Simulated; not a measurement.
# How long does r²SCAN take for C2HMgN?

C2HMgN has 5 atoms, and is taken here as neutral and with spin multiplicity 1. A run at the r²SCAN-D4/def2-SVP level (65 basis functions) needed 1.6 s, on 1 thread of an Arm Neoverse V2.

Neighbour distances: Mg–C 2.02 to 2.51 Å, C–N 1.16 Å, C–C 1.39 Å, C–H 1.11 Å. Single points, run with an electronic-structure code. Each run used 1 thread of an Arm Neoverse V2.
- r²SCAN-D4 (def2-SVP, 65 functions; no search from other starts): 1.6 s; energy −331.24279 hartree
- HF (STO-3G, 25 functions): 0.10 s; energy −326.05701 hartree

No ratio is drawn from the two times, since the runs differ in settings.

The r²SCAN-D4/def2-SVP run was launched with `dft run input.yaml --threads 1 --pin off --max-ram 2610MiB --events-out events.jsonl --progress --plain --runs-dir runs`.

Each time is the wall time of a single run on a host shared with other jobs, which makes it rough. The program was a development build of December 2026, and later builds may differ in speed. Unless noted, its times include a search for a lower state from other starts. Results belong to these settings; their convergence is not shown here.
